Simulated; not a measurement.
# How long does HSE06 take for Mo17BiHS36?

The system is a supercell of composition Mo17BiHS36 with a charge of +1 per cell. A run at the HSE06 level (55 atoms, 1×1×1 shifted k mesh) finished in 6.5 min, on 8 threads of an Intel Xeon 6975P-C (Granite Rapids), building on an earlier run. Every run below took under ten minutes.

Cell: 55 atoms, edges of 9.367, 9.367 and 12.083 Å, angles of 90°, 90° and 120°, 16.69 Å³ per atom. Single points with forces, computed with an electronic-structure code. Settings: a 1×1×1 shifted k mesh; spin-polarised; total moment held. Each run used 8 threads of an Intel Xeon 6975P-C (Granite Rapids).
- LDA (plane waves to 420 eV with PAW (an earlier set)): 14 s; gap 0.10 eV, largest force 0.485 eV/Å, net moment 1.00 μB
- PBE (plane waves to 550 eV with PAW (an earlier set)): 20 s; gap 0.16 eV, largest force 0.013 eV/Å, net moment 1.00 μB
- r²SCAN (plane waves to 500 eV with PAW (an earlier set)): 26 s; gap 0.26 eV, largest force 0.347 eV/Å, net moment 1.00 μB
- HSE06 (plane waves to 420 eV with PAW (an earlier set); started from an earlier run; also populations, field gradients and analysis of states): 6.5 min; largest force 0.644 eV/Å

No ratio to PBE is drawn for r²SCAN or HSE06, since the runs differ in settings. At one k point in this cell, the results of HSE06 may be off.

The HSE06 run was launched with `dft run input.yaml --threads 8 --pin off --max-ram 18841MiB --backend cpu --events-out ev --progress --plain --runs-dir out`.

Each time is the wall time of a single run on a host shared with other jobs, which makes it rough. The times of the program are those of a development build of December 2026. With spin, its times can include a search for a lower state. Gaps lie between the cell's highest filled and lowest empty level on the k mesh. The 1×1×1 mesh is coarse, and a denser one would cost more. The results hold for the settings shown, and need not be converged.
